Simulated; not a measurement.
How long does PBE0 take for BGeH5O?

BGeH5O (SMILES B[O][GeH3]) has 8 atoms, and is taken here as neutral and with spin multiplicity 3, which need not be its ground state. A run at the PBE0/def2-TZVPD level (176 basis functions) finished in 14 s, on 1 thread of an Arm Neoverse V2. Every run below took under a minute.

Neighbour distances: Ge–O 1.81 Å, B–O 1.35 Å, Ge–H 1.53 Å, B–H 1.21 to 1.22 Å. Single point, computed with an electronic-structure code. Settings: def2-TZVPD (176 functions); unrestricted. PBE0 took 14 s on 1 thread of an Arm Neoverse V2. Result: energy −2179.58173 hartree.

Another geometry was used too. Neighbour distances: Ge–O 1.80 Å, B–O 1.34 Å, Ge–H 1.53 to 1.54 Å, B–H 1.20 to 1.21 Å. Single point with forces, run with an electronic-structure code. Settings: def2-mTZVPP (104 functions); unrestricted. SVWN5 took 7.5 s on 2 threads of an Arm Neoverse V1. Result: energy −2175.95358 hartree, dipole 2.92 D.

The PBE0/def2-TZVPD run was launched with:
    dft run input.yaml --threads 1 --pin off --max-ram 2610MiB --events-out events.jsonl --progress --plain --runs-dir runs

Times are wall-clock times, each measured once on a shared host, where other jobs can slow it. The program was a development build of December 2026, and later builds may differ in speed. Unless noted, its times include a search for a lower state from other starts. Results belong to these settings; their convergence is not shown here.
